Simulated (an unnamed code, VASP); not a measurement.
# Ga5Al3As8: PBEsol and HSE06

The system is a periodic cell of composition Ga5Al3As8. A run at the HSE06 level (64 atoms, 1×1×1 k mesh) finished in 47 s in the unnamed code, on one NVIDIA GB300 GPU and 8 threads of an Arm Neoverse V2.

Cell: 64 atoms, space group P1, edges of 11.349 Å, angles of 90°, 22.84 Å³ per atom. Single point with forces, populations and analysis of states, run with the unnamed code. Settings: plane waves to 420 eV with PAW; a 1×1×1 k mesh; no spin polarisation. HSE06 took 47 s on one NVIDIA GB300 GPU and 8 threads of an Arm Neoverse V2. Result: gap 1.83 eV, largest force 0.060 eV/Å.

The cell is the same as above. Single point with forces and stress, computed with VASP 6.6.1. Settings: plane waves to 520 eV with PAW (Al, As, Ga_d); a 1×1×1 shifted k mesh; no spin polarisation. PBEsol result: gap 2.02 eV, pressure 0.2 GPa, largest force 0.019 eV/Å.

The HSE06 run was launched with `dft run in.yaml --threads 8 --pin off --max-ram 76000MiB --runs-dir r --events-out ev --progress --plain --backend cuda --devices 0,`.

Each time is the wall time of a single run on a shared host, where other jobs can slow it. Other jobs may have used the GPU too. The unnamed code was a development build of December 2026, and later builds may differ in speed. Gaps are read on the k mesh, which can miss the band edges. Results belong to these settings; their convergence is not shown here.
